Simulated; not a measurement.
# The cost of calculations on Sn11PH22

Sn11PH22 has 34 atoms, and is taken here with a charge of −1 and with spin multiplicity 1. A run at the PBE0-D4/def2-TZVP level (719 basis functions) finished in 9.0 s, on one NVIDIA H100 GPU and 2 threads of an AMD EPYC 7R13 (Zen 3).

Neighbour distances: Sn–Sn 2.81 to 2.86 Å, Sn–P 2.56 to 2.78 Å, Sn–H 1.73 to 1.75 Å, P–H 1.44 Å. Single points, run with an electronic-structure code. Settings: def2-TZVP (719 functions); no search from other starts; density fitting; core potential. Each run used one NVIDIA H100 GPU and 2 threads of an AMD EPYC 7R13 (Zen 3).
- PBE-D4 (started from an earlier run): 7.0 s; energy −2711.87537 hartree, HOMO–LUMO gap 0.93 eV
- BHLYP-D4 (started from an earlier run): 9.0 s; energy −2711.32562 hartree, HOMO–LUMO gap 3.33 eV
- PBE0-D4: 9.0 s; energy −2712.02792 hartree, HOMO–LUMO gap 2.15 eV

No ratio to PBE-D4 is drawn for BHLYP-D4 or PBE0-D4, because of different settings or a start from an earlier run.

The PBE0-D4 run was launched with `dft run in.yaml --threads 2 --pin off --events-out ev --progress --plain --max-ram 32768MiB --backend cuda --devices 0, --max-vram 18GiB`.

Each time is the wall time of a single run on a shared host, where other jobs can slow it. Other jobs may have used the GPU too. The times of the program are those of a development build of December 2026. Results belong to these settings; their convergence is not shown here.
